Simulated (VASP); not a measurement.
# What LDA and r²SCAN cost for MnPSe3

The system is a crystal of composition MnPSe3. A run at the r²SCAN level (10 atoms, 4×4×4 k mesh) finished in 27 min in VASP, with 1 MPI rank on an Intel Xeon.

Cell: 10 atoms, space group R-3, edges of 7.832 Å, angles of 48.2°, 24.49 Å³ per atom. Single points with forces, stress and populations, computed with VASP 6.6.1. Settings: spin-polarised. Hardware for each run: 1 MPI rank on an Intel Xeon.
- LDA (plane waves to 500 eV with PAW (Mn_pv, P, Se); 5×5×5 mesh): 15 min; gap 0.10 eV, pressure −3.6 GPa, largest force 0.525 eV/Å, net moment 9.56 μB
- PBEsol (plane waves to 500 eV with PAW (Mn_pv, P, Se); 5×5×5 mesh): 14 min; gap 0.06 eV, pressure −1.3 GPa, largest force 0.390 eV/Å, net moment 9.86 μB
- r²SCAN (plane waves to 550 eV with PAW (Mn_pv, P, Se); 4×4×4 mesh): 27 min; gap 1.02 eV, pressure 0.1 GPa, largest force 0.009 eV/Å, net moment 10.00 μB

No ratio to LDA is drawn for r²SCAN, since the runs differ in settings. The time of r²SCAN includes a first step with PBE, which took 8.8 min.

Each step of the r²SCAN run was launched with `mpirun -np 1 vasp_std > vasp.out`.

Times are wall-clock times, each measured once on a host shared with other jobs, which makes it rough. Gaps are read on the k mesh, which can miss the band edges. Results belong to these settings; their convergence is not shown here.
